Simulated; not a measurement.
# What BLYP and CCSD(T) cost for C2H6BiFO

C2H6BiFO (SMILES C[O][Bi]([CH3])[F]) has 11 atoms, and is taken here as neutral and with spin multiplicity 1. A run at the CCSD(T)/def2-TZVPP level (258 basis functions) finished in 1.7 min, on 4 threads of an Intel Xeon 6975P-C (Granite Rapids). Every run below took under five minutes.

Neighbour distances include: Bi–F 2.03 Å, Bi–O 2.05 Å, C–Bi 2.22 Å, C–O 1.41 Å. Single points, run with an electronic-structure code. Settings: core potential. Each one ran with 4 threads of an Intel Xeon 6975P-C (Granite Rapids).

| Method | Basis | Energy (hartree) | Correlation energy (hartree) | HOMO–LUMO gap (eV) | Dipole (D) | Wall time | Notes |
| --- | --- | --- | --- | --- | --- | --- | --- |
| BLYP-D4 | def2-TZVPP (258 functions) | −469.59451 | – | 4.26 | – | 1.4 s |  |
| revPBE-D4 | def2-TZVPP (258 functions) | −469.68460 | – | 4.35 | – | 1.4 s |  |
| B97M-V | def2-TZVPP (258 functions) | −469.60546 | – | 4.74 | – | 4.4 s |  |
| r²SCAN-D4 | def2-TZVPP (258 functions) | −469.64005 | – | 4.85 | 3.22 | 2.8 s | also forces |
| HSE06-D4 | def2-TZVPP (258 functions) | −469.37927 | – | 5.58 | – | 2.2 s |  |
| PBE0-D4 | def2-TZVPP (258 functions) | −469.39310 | – | 6.34 | – | 2.0 s |  |
| r²SCANh-D4 | def2-TZVPP (258 functions) | −469.59980 | – | 5.61 | – | 2.8 s |  |
| PBE-QIDH | def2-TZVPP (258 functions) | −469.12776 | – | – | – | 3.9 s | 8 frozen orbitals |
| MP2 | def2-QZVPP (490 functions) | −468.70066 | −1.47937 | – | – | 15 s | 8 frozen orbitals |
| RPA@PBE | def2-TZVPP (258 functions) | −469.03454 | −1.90538 | – | – | 5.5 s | 8 frozen orbitals |
| CCSD(T) | def2-TZVPP (258 functions) | −468.53094 | −1.32617 | – | – | 1.7 min | 8 frozen orbitals |

At the same numerical settings on the same kind of machine, PBE-QIDH/def2-TZVPP took about 2.9 times as long as BLYP-D4/def2-TZVPP, RPA@PBE/def2-TZVPP about 4.1 times and CCSD(T)/def2-TZVPP about 76 times. No ratio to BLYP-D4/def2-TZVPP is drawn for r²SCAN-D4/def2-TZVPP or MP2/def2-QZVPP, since the runs differ in settings.

The CCSD(T)/def2-TZVPP run was launched with `dft run in.yaml --threads 4 --pin off --events-out ev --progress --plain --max-ram 10444MiB`.

Times are wall-clock times, each measured once on a host shared with other jobs, which makes it rough. The program was a development build of December 2026, and later builds may differ in speed. Unless noted, its times include a search for a lower state from other starts. The results hold for the settings shown, and need not be converged.
